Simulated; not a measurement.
# Timings for LiAlGeNH7: HF and r²SCAN

LiAlGeNH7 has 11 atoms, and is taken here as neutral and with spin multiplicity 1. A run at the r²SCAN-D4/def2-SVP level (108 basis functions) took 2.6 s, on 2 threads of an Arm Neoverse V1. Every run below took under ten seconds.

Neighbour distances include: Ge–N 1.82 Å, Al–N 1.87 Å, Li–Al 2.58 Å, Li–N 2.08 Å. Single points, run with an electronic-structure code. Hardware for each run: 2 threads of an Arm Neoverse V1.
- r²SCAN-D4 (def2-SVP, 108 functions; no search from other starts): 2.6 s; energy −2385.49994 hartree
- HF (STO-3G, 44 functions): 0.24 s; energy −2356.01129 hartree

No cost ratio is given, since the runs differ in settings.

The r²SCAN-D4/def2-SVP run was launched with `dft run input.yaml --threads 2 --pin off --max-ram 4350MiB --events-out events.jsonl --progress --plain --runs-dir runs`.

Each time is the wall time of a single run on a shared host, where other jobs can slow it. The times of the program are those of a development build of December 2026. Unless noted, its times include a search for a lower state from other starts. The results hold for the settings shown, and need not be converged.
